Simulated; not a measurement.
# Timings for CH3AgGa: PBE0 and CCSD(T)

CH3AgGa has 6 atoms, and is taken here with a charge of +1 and with spin multiplicity 1. A run at the CCSD(T)/def2-TZVP level (137 basis functions) finished in 97 s, on 1 thread of an Arm Neoverse V1.

Neighbour distances: Ag–Ga 2.98 Å, Ag–C 2.13 Å, Ga–C 2.45 Å, C–H 1.10 to 1.11 Å. Single points, run with an electronic-structure code. Settings: core potential. Hardware for each run: 1 thread of an Arm Neoverse V1.

| Method | Basis | Energy (hartree) | Correlation energy (hartree) | HOMO–LUMO gap (eV) | Wall time | Notes |
| --- | --- | --- | --- | --- | --- | --- |
| PBE0 | def2-TZVPD (158 functions) | −2111.20892 | – | 4.91 | 9.9 s | also forces |
| CCSD(T) | def2-TZVP (137 functions) | −2109.62334 | −0.86472 | – | 97 s | 10 frozen orbitals |

No ratio is drawn from the two times, since the runs differ in settings.

The CCSD(T)/def2-TZVP run was launched with `dft run input.yaml --threads 1 --pin off --max-ram 2610MiB --events-out events.jsonl --progress --plain --runs-dir runs`.

Times are wall-clock times, each measured once on a host shared with other jobs, which makes it rough. The program was a development build of December 2026, and later builds may differ in speed. Unless noted, its times include a search for a lower state from other starts. The results hold for the settings shown, and need not be converged.
